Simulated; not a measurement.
Timings for BSi2HCl: HF and r²SCAN

BSi2HCl (SMILES [Si]B[Si]Cl) has 5 atoms, and is taken here as neutral and with spin multiplicity 2. A run at the r²SCAN-D4/def2-SVP level (73 basis functions) finished in 5.7 s, on 1 thread of an Intel Xeon Platinum 8259CL (Cascade Lake). Every run below took under ten seconds.

Neighbour distances: Si–Cl 2.18 Å, B–Si 1.87 to 1.88 Å, B–H 1.18 Å. Single points, computed with an electronic-structure code. Settings: unrestricted. Each run used 1 thread of an Intel Xeon Platinum 8259CL (Cascade Lake).

Method     Basis                    Energy (hartree)  Wall time  Notes
r²SCAN-D4  def2-SVP (73 functions)  −1064.10531       5.7 s      no search from other starts
HF         STO-3G (33 functions)    −1050.63540       2.8 s

No cost ratio is given, since the runs differ in settings. ⟨S²⟩ of the unrestricted determinant reaches 1.57, against 0.75 for a pure spin state.

The r²SCAN-D4/def2-SVP run was launched with:
    dft run input.yaml --threads 1 --pin off --max-ram 2610MiB --events-out events.jsonl --progress --plain --runs-dir runs

Times are wall-clock times, each measured once on a shared host, where other jobs can slow it. The program was a development build of December 2026, and later builds may differ in speed. Unless noted, its times include a search for a lower state from other starts. Results belong to these settings; their convergence is not shown here.
